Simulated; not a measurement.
CH9OPSi3 at 3 levels of theory: results, times and hardware

CH9OPSi3 (SMILES P[SiH]1[SiH2]CO[SiH2]1) has 15 atoms, and is taken here as neutral and with spin multiplicity 1. A run at the CCSD(T)/def2-SVP level (145 basis functions) needed 17 s, on 4 threads of an Arm Neoverse V1. Every run below took under a minute.

Neighbour distances include: Si–P 2.29 Å, Si–Si 2.36 to 2.37 Å, Si–O 1.69 Å, Si–C 1.94 Å. Single points, run with an electronic-structure code. Hardware for each run: 4 threads of an Arm Neoverse V1.

Method   Basis                       Energy (hartree)  Correlation energy (hartree)  Wall time  Notes
MP2      def2-TZVPP (356 functions)  −1326.54790       −0.92453                      9.9 s      22 frozen orbitals
CCSD(T)  def2-SVP (145 functions)    −1325.90032       −0.84352                      17 s       22 frozen orbitals

No cost ratio is given, since the runs differ in settings.

Another geometry was used too. Neighbour distances include: Si–P 2.25 Å, Si–Si 2.33 to 2.35 Å, Si–O 1.62 Å, Si–C 1.94 Å. Single point, computed with an electronic-structure code. Settings: def2-SVP (145 functions); no search from other starts. r²SCAN-D4 took 2.3 s on 4 threads of an Arm Neoverse V1. Result: energy −1327.95563 hartree.

The CCSD(T)/def2-SVP run was launched with:
    dft run input.yaml --threads 4 --pin off --max-ram 7830MiB --events-out events.jsonl --progress --plain --runs-dir runs

Times are wall-clock times, each measured once on a host shared with other jobs, which makes it rough. The times of the program are those of a development build of December 2026. Unless noted, its times include a search for a lower state from other starts. The results hold for the settings shown, and need not be converged.
